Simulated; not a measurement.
# How long does CCSD(T) take for Li4H4S4?

Li4H4S4 has 12 atoms, and is taken here as neutral and with spin multiplicity 1. A run at the CCSD(T)/def2-SVP level (128 basis functions) took 14 s, on 4 threads of an Arm Neoverse V1, building on an earlier run.

Neighbour distances: Li–S 2.43 Å, S–H 1.34 Å. Single points, computed with an electronic-structure code. Settings: no search from other starts. Hardware for each run: 4 threads of an Arm Neoverse V1.

| Method | Basis | Energy (hartree) | Correlation energy (hartree) | HOMO–LUMO gap (eV) | Wall time | Notes |
| --- | --- | --- | --- | --- | --- | --- |
| PBE-D4 | def2-TZVP (228 functions) | −1624.87160 | – | 3.93 | 4.0 s | started from an earlier run; also forces |
| B97M-V | def2-TZVP (228 functions) | −1625.35158 | – | 4.37 | 17 s | started from an earlier run |
| r²SCAN-D4 | def2-TZVP (228 functions) | −1625.52940 | – | 4.52 | 7.0 s | started from an earlier run |
| HF | STO-3G (60 functions) | −1604.94137 | – | 10.34 | 0.25 s |  |
| B3LYP-D4 | def2-TZVP (228 functions) | −1625.77592 | – | 5.29 | 6.0 s | started from an earlier run |
| HSE06-D4 | def2-TZVP (228 functions) | −1624.99122 | – | 5.02 | 4.8 s | started from an earlier run |
| PBE0-D4 | def2-TZVP (228 functions) | −1625.02585 | – | 5.75 | 4.9 s | started from an earlier run |
| MP2 | def2-TZVP (228 functions) | −1623.53602 | −0.89028 | – | 3.5 s | 20 frozen orbitals; started from an earlier run |
| CCSD(T) | def2-SVP (128 functions) | −1622.77108 | −0.66815 | – | 14 s | 20 frozen orbitals; started from an earlier run |

No ratio to PBE-D4/def2-TZVP is drawn for the higher levels, since the runs differ in settings.

The CCSD(T)/def2-SVP run was launched with `dft run in.yaml --threads 4 --pin off --events-out ev --progress --plain --max-ram 4787MiB`.

Times are wall-clock times, each measured once on a shared host, where other jobs can slow it. The times of the program are those of a development build of December 2026. The results hold for the settings shown, and need not be converged.
